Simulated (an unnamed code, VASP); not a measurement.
# The cost of calculations on Al16O25

The system is a supercell of composition Al16O25. A run at the HSE06 level (41 atoms, 1×1×1 shifted k mesh) needed 15 s in the unnamed code, on 8 threads of an Arm Neoverse V2.

Cell: 41 atoms, edges of 5.181, 10.361 and 10.361 Å, angles of 55.3°, 8.54 Å³ per atom. Single points with forces, run with the unnamed code. Settings: no spin polarisation. Each run used 8 threads of an Arm Neoverse V2.

| Method | Basis | k mesh | Gap (eV) | Largest force (eV/Å) | Wall time |
| --- | --- | --- | --- | --- | --- |
| LDA | PAW (an earlier set), 420 eV | 1×1×1 shifted | 4.84 | 0.484 | 1.2 s |
| PBE | PAW (an earlier set), 420 eV | 2×2×2 shifted | 4.95 | 0.021 | 3.3 s |
| r²SCAN | PAW (an earlier set), 500 eV | 1×1×1 shifted | 5.71 | 0.409 | 2.6 s |
| HSE06 | PAW (an earlier set), 420 eV | 1×1×1 shifted | 7.47 | 1.220 | 15 s |

At the same numerical settings on the same kind of machine, HSE06 took about 12 times as long as LDA. No ratio to LDA is drawn for r²SCAN, since the runs differ in settings. From LDA to HSE06 the gap goes from 4.84 to 7.47 eV.

Another structure of this composition: 41 atoms, edges of 5.139, 10.279 and 10.279 Å, angles of 55.3°, 8.35 Å³ per atom. Single points with forces, populations and analysis of states, computed with the unnamed code. Settings: a 1×1×1 shifted k mesh; no spin polarisation; symmetry off. Hardware for each run: one NVIDIA H100 GPU and 4 threads of an AMD EPYC 7R13 (Zen 3).

| Method | Basis | Gap (eV) | Largest force (eV/Å) | Wall time |
| --- | --- | --- | --- | --- |
| r²SCAN | PAW, 500 eV | 5.84 | 0.248 | 3.9 s |
| HSE06 | PAW, 420 eV | 7.58 | 1.025 | 6.6 s |

No ratio is drawn from the two times, since the runs differ in settings.

The cell is the same as just above. Single points with forces and stress, computed with VASP 6.6.1. Settings: a 1×1×1 shifted k mesh; no spin polarisation; symmetry off.

| Method | Basis | Gap (eV) | Pressure (GPa) | Largest force (eV/Å) | Hardware | Notes |
| --- | --- | --- | --- | --- | --- | --- |
| PBEsol | PAW (Al, O), 520 eV | 5.01 | 5.6 | 0.252 | 1 MPI rank, Intel Xeon Platinum 8481C (Sapphire Rapids) |  |
| r²SCAN | PAW (Al, O), 580 eV | 5.79 | 3.1 | 0.153 | 1 MPI rank, Intel Xeon Platinum 8481C (Sapphire Rapids) |  |
| HSE06 | PAW (Al, O), 520 eV | 7.53 | 2.6 | 0.783 | 1 MPI rank, Intel Xeon Platinum 8259CL (Cascade Lake) | PRECFOCK = Fast; also fields on a grid |

From PBEsol to HSE06 the gap goes from 5.01 to 7.53 eV.

The HSE06 (unnamed code, CPU) run was launched with `dft run input.yaml --threads 8 --pin off --max-ram 18841MiB --backend cpu --events-out ev --progress --plain --runs-dir out`.

Times are wall-clock times, each measured once on a shared host, where other jobs can slow it. Other jobs may have used the GPU too. The times of the unnamed code are those of a development build of December 2026. Gaps lie between the cell's highest filled and lowest empty level on the k mesh. The 1×1×1 and 2×2×2 meshes are coarse, and a denser one would cost more. Results belong to these settings; their convergence is not shown here.
